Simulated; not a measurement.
# Timings for C2H8O2Sn: MP2 and CCSD(T)

C2H8O2Sn (SMILES C[OH+][Sn-]([CH3])[OH]) has 13 atoms, and is taken here as neutral and with spin multiplicity 1. A run at the CCSD(T)/def2-SVP level (122 basis functions) needed 26 s, on 2 threads of an Arm Neoverse V2. Every run below took under a minute.

Neighbour distances include: Sn–O 2.11 to 2.42 Å, Sn–C 2.24 Å, C–O 1.42 Å, O–H 0.97 to 1.00 Å. Single points, run with an electronic-structure code. Settings: core potential. Each run used 2 threads of an Arm Neoverse V2.

| Method | Basis | Energy (hartree) | Correlation energy (hartree) | Wall time | Notes |
| --- | --- | --- | --- | --- | --- |
| MP2 | def2-TZVPP (286 functions) | −444.75629 | −1.18172 | 8.4 s | 8 frozen orbitals |
| CCSD(T) | def2-SVP (122 functions) | −444.14763 | −0.85908 | 26 s | 8 frozen orbitals |

No cost ratio is given, since the runs differ in settings.

The CCSD(T)/def2-SVP run was launched with `dft run input.yaml --threads 2 --pin off --max-ram 4350MiB --events-out events.jsonl --progress --plain --runs-dir runs`.

Times are wall-clock times, each measured once on a host shared with other jobs, which makes it rough. The program was a development build of December 2026, and later builds may differ in speed. Unless noted, its times include a search for a lower state from other starts. The results hold for the settings shown, and need not be converged.
